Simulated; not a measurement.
# C2H7As: results and run times by method

C2H7As has 10 atoms, and is taken here as neutral and with spin multiplicity 3, which need not be its ground state. A run at the PBE0-D4/def2-TZVP level (152 basis functions) took 2.1 s, on 4 threads of an AMD EPYC 9R45 (Zen 5). Every run below took under ten seconds.

Neighbour distances: C–As 1.98 Å, C–C 1.52 Å, As–H 1.53 Å, C–H 1.10 Å. Single points, run with an electronic-structure code. Settings: def2-TZVP (152 functions); unrestricted; no search from other starts. Hardware for each run: 4 threads of an AMD EPYC 9R45 (Zen 5).
- PBE-D4 (started from an earlier run): 0.80 s; energy −2315.67282 hartree
- r²SCAN-D4 (started from an earlier run): 2.9 s; energy −2316.06021 hartree
- PBE0-D4: 2.1 s; energy −2315.75179 hartree

No ratio to PBE-D4 is drawn for r²SCAN-D4 or PBE0-D4, because of different settings or a start from an earlier run.

The PBE0-D4 run was launched with `dft run in.yaml --threads 4 --pin off --events-out ev --progress --plain --max-ram 3916MiB`.

Times are wall-clock times, each measured once on a host shared with other jobs, which makes it rough. The program was a development build of December 2026, and later builds may differ in speed. The results hold for the settings shown, and need not be converged.
